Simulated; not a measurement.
# What HF and r²SCAN cost for CH5InSi

CH5InSi has 8 atoms, and is taken here with a charge of +1 and with spin multiplicity 2. A run at the r²SCAN-D4/def2-SVP level (83 basis functions) needed 3.6 s, on 1 thread of an Intel Xeon at 2.7 GHz. Every run below took under ten seconds.

Neighbour distances: Si–C 1.92 Å, Si–H 1.49 Å, C–H 1.09 Å. No bond of normal length joins CH5Si and In, which come within 3.05 Å. Single points, computed with an electronic-structure code. Settings: unrestricted. Hardware for each run: 1 thread of an Intel Xeon at 2.7 GHz.

| Method | Basis | Energy (hartree) | Wall time | Notes |
| --- | --- | --- | --- | --- |
| r²SCAN-D4 | def2-SVP (83 functions) | −520.36443 | 3.6 s | no search from other starts; core potential |
| HF | STO-3G (46 functions) | −6008.59969 | 2.5 s |  |

No ratio is drawn from the two times, since the runs differ in settings.

The r²SCAN-D4/def2-SVP run was launched with `dft run input.yaml --threads 1 --pin off --max-ram 2610MiB --events-out events.jsonl --progress --plain --runs-dir runs`.

Times are wall-clock times, each measured once on a shared host, where other jobs can slow it. The program was a development build of December 2026, and later builds may differ in speed. Unless noted, its times include a search for a lower state from other starts. Results belong to these settings; their convergence is not shown here.
